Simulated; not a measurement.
# CH7BSi2 at 2 levels of theory: results, times and hardware

CH7BSi2 has 11 atoms, and is taken here with a charge of +1 and with spin multiplicity 2. A run at the B2PLYP/def2-TZVPD level (223 basis functions) needed 18 s, on 2 threads of an Arm Neoverse V2.

Neighbour distances include: Si–Si 2.24 Å, Si–C 1.88 to 1.97 Å, B–C 1.51 Å, Si–H 1.48 Å. Single points, computed with an electronic-structure code. Settings: unrestricted. Each one ran with 2 threads of an Arm Neoverse V2.

| Method | Basis | Energy (hartree) | Wall time | Notes |
| --- | --- | --- | --- | --- |
| HSE06-D3(BJ) | def2-SVPD (144 functions) | −645.20028 | 22 s | also forces |
| B2PLYP | def2-TZVPD (223 functions) | −645.49320 | 18 s | 12 frozen orbitals |

No ratio is drawn from the two times, since the runs differ in settings.

The B2PLYP/def2-TZVPD run was launched with `dft run in.yaml --threads 2 --pin off --events-out ev --progress --plain --max-ram 4352MiB`.

Each time is the wall time of a single run on a shared host, where other jobs can slow it. The program was a development build of December 2026, and later builds may differ in speed. Unless noted, its times include a search for a lower state from other starts. Results belong to these settings; their convergence is not shown here.
